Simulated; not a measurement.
# How long does CCSD(T) take for CH5ClGaNS?

CH5ClGaNS (SMILES C[NH][Ga]([SH])[Cl]) has 10 atoms, and is taken here as neutral and with spin multiplicity 1. A run at the CCSD(T)/def2-TZVPP level (264 basis functions) needed 6.1 min, on 4 threads of an Intel Xeon at 2.5 GHz. Every run below took under ten minutes.

Neighbour distances include: Ga–Cl 2.14 Å, Ga–S 2.19 Å, Ga–N 1.80 Å, C–N 1.44 Å. Single points, computed with an electronic-structure code. Each one ran with 4 threads of an Intel Xeon at 2.5 GHz.

| Method | Basis | Energy (hartree) | Correlation energy (hartree) | HOMO–LUMO gap (eV) | Dipole (D) | Wall time | Notes |
| --- | --- | --- | --- | --- | --- | --- | --- |
| BLYP-D4 | def2-TZVPP (264 functions) | −2879.32901 | – | 4.14 | – | 8.6 s |  |
| revPBE-D4 | def2-TZVPP (264 functions) | −2878.98482 | – | 4.28 | – | 9.5 s |  |
| B97M-V | def2-TZVPP (264 functions) | −2878.69202 | – | 4.77 | – | 20 s |  |
| r²SCAN-D4 | def2-TZVPP (264 functions) | −2879.17170 | – | 4.79 | 3.22 | 15 s | also forces |
| HSE06-D4 | def2-TZVPP (264 functions) | −2878.62277 | – | 5.69 | – | 18 s |  |
| PBE0-D4 | def2-TZVPP (264 functions) | −2878.64399 | – | 6.46 | – | 14 s |  |
| ωB97X-V | def2-TZVPP (264 functions) | −2878.95753 | – | 10.94 | – | 22 s |  |
| PBE-QIDH | def2-TZVPP (264 functions) | −2878.12111 | – | – | – | 20 s | 21 frozen orbitals |
| MP2 | def2-QZVPP (493 functions) | −2877.04284 | −1.28329 | – | – | 65 s | 21 frozen orbitals |
| RPA@PBE | def2-TZVPP (264 functions) | −2877.18886 | −1.57417 | – | – | 11 s | 21 frozen orbitals |
| CCSD(T) | def2-TZVPP (264 functions) | −2876.75265 | −1.06170 | – | – | 6.1 min | 21 frozen orbitals |

At the same numerical settings on the same kind of machine, PBE-QIDH/def2-TZVPP took about 2.3 times as long as BLYP-D4/def2-TZVPP, RPA@PBE/def2-TZVPP about 1.3 times and CCSD(T)/def2-TZVPP about 43 times. No ratio to BLYP-D4/def2-TZVPP is drawn for r²SCAN-D4/def2-TZVPP or MP2/def2-QZVPP, since the runs differ in settings.

The CCSD(T)/def2-TZVPP run was launched with `dft run in.yaml --threads 4 --pin off --events-out ev --progress --plain --max-ram 10444MiB`.

Each time is the wall time of a single run on a host shared with other jobs, which makes it rough. The times of the program are those of a development build of December 2026. Unless noted, its times include a search for a lower state from other starts. The results hold for the settings shown, and need not be converged.
